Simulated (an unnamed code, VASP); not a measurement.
The cost of calculations on H2SeO3

The system is a crystal of composition H2SeO3. A relaxation of cell and atoms at the r²SCAN+rVV10 level (6 atoms, 12×12×4 k mesh) took 2.5 min in the unnamed code, on 2 threads of an Intel Xeon at 2.5 GHz (Skylake/Cascade Lake).

Starting cell: 6 atoms, space group P-3m1, edges of 2.859, 2.859 and 8.401 Å, angles of 90°, 90° and 120°, 9.91 Å³ per atom. Relaxation of cell and atoms, run with the unnamed code. Further output: fields on a grid. Settings: plane waves to 500 eV with PAW; a 12×12×4 k mesh; no spin polarisation. r²SCAN+rVV10 took 2.5 min on 2 threads of an Intel Xeon at 2.5 GHz (Skylake/Cascade Lake). Result: relaxed volume 9.09 Å³/atom, gap 0.26 eV.

The cell is the same as at the start above. Single point with forces, stress and fields on a grid, run with VASP 6.6.1. Settings: plane waves to 600 eV with PAW (H, O, Se); a 9×9×4 k mesh; no spin polarisation; PBEsol. Result: gap 0.23 eV, pressure 0.3 GPa, largest force 0.072 eV/Å.

The r²SCAN+rVV10 run was launched with:
    dft run input.yaml --threads 2 --pin off --max-ram 2211MiB --backend cpu --events-out ev --progress --plain --runs-dir out

Times are wall-clock times, each measured once on a host shared with other jobs, which makes it rough. The unnamed code was a development build of December 2026, and later builds may differ in speed. Gaps are read on the k mesh, which can miss the band edges. Results belong to these settings; their convergence is not shown here.
